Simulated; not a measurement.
The cost of calculations on Rh5

Rh5 has 5 atoms, and is taken here with a charge of −1 and with spin multiplicity 1. A run at the MP2/def2-TZVPD level (200 basis functions) needed 69 s, on 4 threads of an Arm Neoverse V2, building on an earlier run. Every run below took under five minutes.

Neighbour distances: Rh–Rh 2.34 to 3.38 Å. Single points, computed with an electronic-structure code. Settings: def2-TZVPD (200 functions); no search from other starts; core potential; started from an earlier run. Each run used 4 threads of an Arm Neoverse V2.

Method      Energy (hartree)  Correlation energy (hartree)  HOMO–LUMO gap (eV)  Wall time  Notes
PBE-D4      −553.05624        –                             –                   6.5 s      also forces
B97M-V      −552.78599        –                             0.20                25 s
r²SCAN-D4   −553.06704        –                             0.01                12 s
LC-ωPBE     −552.68311        –                             5.27                21 s
PBE0-D4     −552.71005        –                             1.58                20 s
r²SCANh-D4  −552.90666        –                             0.70                15 s
MP2         −550.91220        −2.64655                      –                   69 s       no frozen orbitals

No ratio to PBE-D4 is drawn for the higher levels, since the runs differ in settings. The highest filled level lies above zero in at least one run, where the extra charge is then held only by the finite basis.

The MP2 run was launched with:
    dft run in.yaml --threads 4 --pin off --events-out ev --progress --plain --max-ram 4787MiB

Times are wall-clock times, each measured once on a shared host, where other jobs can slow it. The times of the program are those of a development build of December 2026. Results belong to these settings; their convergence is not shown here.
